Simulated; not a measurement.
# What PBE0 and CCSD(T) cost for BGePH2

BGePH2 has 5 atoms, and is taken here as neutral and with spin multiplicity 1. A run at the CCSD(T)/def2-TZVPP level (149 basis functions) finished in 19 s, on 2 threads of an Arm Neoverse V1. Every run below took under a minute.

Neighbour distances include: Ge–P 2.21 Å, B–Ge 2.22 Å, B–P 1.82 Å, Ge–H 1.87 Å. Single points, run with an electronic-structure code. Hardware for each run: 2 threads of an Arm Neoverse V1.

| Method | Basis | Energy (hartree) | Correlation energy (hartree) | HOMO–LUMO gap (eV) | Dipole (D) | Wall time | Notes |
| --- | --- | --- | --- | --- | --- | --- | --- |
| PBE0 | def2-TZVPD (152 functions) | −2443.98754 | – | 4.65 | 1.47 | 3.3 s | also forces |
| CCSD(T) | def2-TZVPP (149 functions) | −2442.48193 | −0.53480 | – | – | 19 s | 15 frozen orbitals |

No ratio is drawn from the two times, since the runs differ in settings.

The CCSD(T)/def2-TZVPP run was launched with `dft run input.yaml --threads 2 --pin off --max-ram 4350MiB --events-out events.jsonl --progress --plain --runs-dir runs`.

Times are wall-clock times, each measured once on a shared host, where other jobs can slow it. The program was a development build of December 2026, and later builds may differ in speed. Unless noted, its times include a search for a lower state from other starts. The results hold for the settings shown, and need not be converged.
